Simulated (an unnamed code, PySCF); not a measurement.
Timings for C4H8BNO: r²SCAN, CCSD(T) and more

C4H8BNO (SMILES CC1=CB(N)OC1) has 15 atoms, and is taken here as neutral and with spin multiplicity 1. A run at the CCSD(T)/def2-SVP level (138 basis functions) finished in 18 s in the unnamed code, on 4 threads of an Arm Neoverse V2. Every run below took under a minute.

Neighbour distances include: C–O 1.41 Å, B–O 1.39 Å, C–C 1.35 to 1.51 Å, B–N 1.41 Å. Single points, computed with the unnamed code. Each one ran with 4 threads of an Arm Neoverse V2.

Method   Basis                       Energy (hartree)  Correlation energy (hartree)  Wall time  Notes
MP2      def2-TZVPP (329 functions)  −311.53296        −1.19174                      5.4 s      7 frozen orbitals
CCSD(T)  def2-SVP (138 functions)    −311.04813        −1.05875                      18 s       7 frozen orbitals

No ratio is drawn from the two times, since the runs differ in settings.

Another geometry was used too. Neighbour distances include: C–O 1.41 Å, B–O 1.38 Å, C–C 1.34 to 1.51 Å, B–N 1.39 Å. NMR calculation with field gradients, computed with PySCF 2.14.0 (with in-house routines). Settings: pcSseg-1 (159 functions); density fitting; PBE0. Result: mean C shielding 85.8 ppm, mean H shielding 28.37 ppm, HOMO–LUMO gap 7.05 eV.

Neighbour distances include: C–O 1.41 Å, B–O 1.38 Å, C–C 1.34 to 1.51 Å, B–N 1.39 Å. Single point, run with the unnamed code. Settings: def2-SVP (138 functions); no search from other starts. r²SCAN-D4 took 1.5 s on 4 threads of an Arm Neoverse V2. Result: energy −311.74404 hartree.

The CCSD(T)/def2-SVP run was launched with:
    dft run input.yaml --threads 4 --pin off --max-ram 7830MiB --events-out events.jsonl --progress --plain --runs-dir runs

Times are wall-clock times, each measured once on a host shared with other jobs, which makes it rough. The times of the unnamed code are those of a development build of December 2026. Unless noted, its times include a search for a lower state from other starts. The results hold for the settings shown, and need not be converged.
